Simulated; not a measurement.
# C4H4F4 at 3 levels of theory: results, times and hardware

C4H4F4 (SMILES FC(F)(F)C1(F)CC1) has 12 atoms, and is taken here as neutral and with spin multiplicity 1. A run at the CCSD(T)/def2-SVP level (132 basis functions) finished in 19 s, on 2 threads of an Intel Xeon 6975P-C (Granite Rapids). Every run below took under a minute.

Neighbour distances: C–F 1.34 to 1.36 Å, C–C 1.49 to 1.52 Å, C–H 1.09 Å. Single points, computed with an electronic-structure code. Each run used 2 threads of an Intel Xeon 6975P-C (Granite Rapids).
- MP2 (def2-TZVPP, 304 functions; 8 frozen orbitals): 8.1 s; energy −553.40165 hartree, correlation energy −1.63767 hartree
- CCSD(T) (def2-SVP, 132 functions; 8 frozen orbitals): 19 s; energy −552.43251 hartree, correlation energy −1.33773 hartree

No ratio is drawn from the two times, since the runs differ in settings.

Another geometry was used too. Neighbour distances: C–F 1.34 to 1.36 Å, C–C 1.50 to 1.51 Å, C–H 1.08 Å. Single point, run with an electronic-structure code. Settings: def2-SVP (132 functions); no search from other starts. r²SCAN-D4 took 1.4 s on 2 threads of an Intel Xeon 6975P-C (Granite Rapids). Result: energy −553.50397 hartree, HOMO–LUMO gap 8.56 eV.

The CCSD(T)/def2-SVP run was launched with `dft run input.yaml --threads 2 --pin off --max-ram 5220MiB --events-out events.jsonl --progress --plain --runs-dir runs`.

Each time is the wall time of a single run on a shared host, where other jobs can slow it. The program was a development build of December 2026, and later builds may differ in speed. Unless noted, its times include a search for a lower state from other starts. The results hold for the settings shown, and need not be converged.
